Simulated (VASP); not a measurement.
# How long does r²SCAN take for Ag?

The system is a crystal of composition Ag. A run at the r²SCAN level (8 atoms, 4×4×4 k mesh) took 2.1 min in VASP, with 1 MPI rank on an AMD EPYC 9R45 (Zen 5). Every run below took under five minutes.

Cell: 8 atoms, space group Pm-3n, edges of 5.202 Å, angles of 90°, 17.60 Å³ per atom. Single points, run with VASP 6.6.1. Settings: plane waves to 520 eV with PAW (Ag); a 4×4×4 k mesh; no spin polarisation.

| Method | Gap (eV) | Pressure (GPa) | Wall time | Hardware | Notes |
| --- | --- | --- | --- | --- | --- |
| PBE | none | 4.2 | 62 s | 1 MPI rank, Intel Xeon Platinum 8259CL (Cascade Lake) | also fields on a grid |
| PBEsol | none | −2.7 | 66 s | 1 MPI rank, Intel Xeon Platinum 8488C (Sapphire Rapids) |  |
| r²SCAN | none | 1.4 | 2.1 min | 1 MPI rank, AMD EPYC 9R45 (Zen 5) |  |

No ratio to PBE is drawn for r²SCAN, since the runs differ in hardware and settings. The time of r²SCAN includes a first step with PBE, which took 23 s.

Each step of the r²SCAN run was launched with `mpirun -np 1 vasp_std > vasp.out`.

Each time is the wall time of a single run on a shared host, where other jobs can slow it. The results hold for the settings shown, and need not be converged.
